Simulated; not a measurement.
# Timings for Ba7Hf8MoO24: PBEsol and HSE06

The system is a supercell of composition Ba7Hf8MoO24 with a charge of −1 per cell. A run at the HSE06 level (40 atoms, 1×1×1 shifted k mesh) needed 19 s, on one NVIDIA GB200 GPU and 8 threads of an Arm Neoverse V2. Every run below took under a minute.

Cell: 40 atoms, edges of 8.315 Å, angles of 90°, 14.37 Å³ per atom. Single point with forces, populations and analysis of states, computed with an electronic-structure code. Settings: plane waves to 420 eV with PAW; a 1×1×1 shifted k mesh; spin-polarised; symmetry off. HSE06 took 19 s on one NVIDIA GB200 GPU and 8 threads of an Arm Neoverse V2. Result: gap 2.27 eV, largest force 0.373 eV/Å, net moment 5.00 μB.

Starting cell: 40 atoms, edges of 8.315 Å, angles of 90°, 14.37 Å³ per atom. Its atoms' positions may differ from those above. Relaxation of the atoms, run with an electronic-structure code. Further output: populations. Settings: plane waves to 420 eV with PAW; a 1×1×1 shifted k mesh; spin-polarised; symmetry off. PBEsol took 14 s on one NVIDIA GB200 GPU and 8 threads of an Arm Neoverse V2. Result: gap 0.94 eV, net moment 5.00 μB.

The HSE06 run was launched with `dft run in.yaml --threads 8 --pin off --max-ram 118750MiB --runs-dir r --events-out ev --progress --plain --backend cuda --devices 0, --max-vram 170GiB`.

Times are wall-clock times, each measured once on a host shared with other jobs, which makes it rough. Other jobs may have used the GPU too. The times of the program are those of a development build of December 2026. With spin, its times can include a search for a lower state. Gaps lie between the cell's highest filled and lowest empty level on the k mesh. The 1×1×1 mesh is coarse, and a denser one would cost more. The results hold for the settings shown, and need not be converged.
